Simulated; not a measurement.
# How long does r²SCAN take for GaPH6O3?

GaPH6O3 (SMILES O[PH2+][GaH-]([OH])[OH]) has 11 atoms, and is taken here as neutral and with spin multiplicity 1. A run at the r²SCAN-D4/def2-SVP level (122 basis functions) needed 2.1 s, on 2 threads of an Arm Neoverse V2. Every run below took under ten seconds.

Neighbour distances include: Ga–P 2.52 Å, Ga–O 1.74 to 1.75 Å, P–O 1.59 Å, Ga–H 1.52 Å. Single points, run with an electronic-structure code. Each run used 2 threads of an Arm Neoverse V2.
- r²SCAN-D4 (def2-SVP, 122 functions; no search from other starts): 2.1 s; energy −2494.85168 hartree, HOMO–LUMO gap 5.43 eV
- HF (STO-3G, 48 functions): 0.26 s; energy −2462.78455 hartree

No ratio is drawn from the two times, since the runs differ in settings.

The r²SCAN-D4/def2-SVP run was launched with `dft run input.yaml --threads 2 --pin off --max-ram 5220MiB --events-out events.jsonl --progress --plain --runs-dir runs`.

Each time is the wall time of a single run on a shared host, where other jobs can slow it. The times of the program are those of a development build of December 2026. Unless noted, its times include a search for a lower state from other starts. Results belong to these settings; their convergence is not shown here.
